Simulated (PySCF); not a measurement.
Timings for C5H8O: KT3 and PBE0

C5H8O (SMILES C1CC2OC2C1) has 14 atoms, and is taken here as neutral and with spin multiplicity 1. An NMR calculation at the PBE0/pcSseg-1 level (142 basis functions) finished in 11 s in PySCF, on 1 thread of an Arm Neoverse V1.

Neighbour distances: C–O 1.42 Å, C–C 1.46 to 1.54 Å, C–H 1.10 Å. NMR calculations, computed with PySCF 2.14.0 (with in-house routines). Settings: density fitting. Hardware for each run: 1 thread of an Arm Neoverse V1.

Method  Basis                     Mean C shielding (ppm)  Mean H shielding (ppm)  HOMO–LUMO gap (eV)  Wall time  Notes
KT3     pcSseg-2 (328 functions)  141.7                   29.38                   5.97                69 s
PBE0    pcSseg-1 (142 functions)  146.9                   29.43                   9.10                11 s       also field gradients

No cost ratio is given, since the runs differ in settings.

Each time is the wall time of a single run on a shared host, where other jobs can slow it. Results belong to these settings; their convergence is not shown here.
